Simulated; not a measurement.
# What PBE and CCSD(T) cost for C6H18GaP

C6H18GaP has 26 atoms, and is taken here as neutral and with spin multiplicity 1. A run at the CCSD(T)/def2-TZVPP level took 79 s, on one NVIDIA H100 GPU and 4 threads of an AMD EPYC 7R13 (Zen 3). Every run below took under five minutes.

Neighbour distances include: Ga–P 2.60 Å, Ga–C 2.00 Å, C–C 1.53 Å, P–H 1.42 Å. Single points, run with an electronic-structure code. Settings: def2-TZVPP. Each run used one NVIDIA H100 GPU and 4 threads of an AMD EPYC 7R13 (Zen 3).

| Method | Energy (hartree) | Dipole (D) | Wall time | Notes |
| --- | --- | --- | --- | --- |
| PBE-D4 | −2504.98286 | 3.45 | 2.8 s | also forces |
| r²SCAN-D4 | −2505.58239 | 3.60 | 3.0 s | also forces |
| B3LYP-D4 | −2505.89416 | 3.56 | 2.7 s | also forces |
| PBE0-D4 | −2505.10260 | 3.65 | 2.6 s | also forces |
| ωB97M-V | −2505.47859 | 3.61 | 4.7 s | also forces |
| PBE-QIDH | −2504.63409 | – | 3.2 s |  |
| MP2 | −2503.23859 | – | 3.1 s |  |
| CCSD(T) | −2503.39612 | – | 79 s |  |

No ratio to PBE-D4 is drawn for the higher levels, because of different settings or a GPU on a shared host.

Each time is the wall time of a single run on a host shared with other jobs, which makes it rough. Other jobs may have used the GPU too. The program was a development build of December 2026, and later builds may differ in speed. Unless noted, its times include a search for a lower state from other starts. Results belong to these settings; their convergence is not shown here.
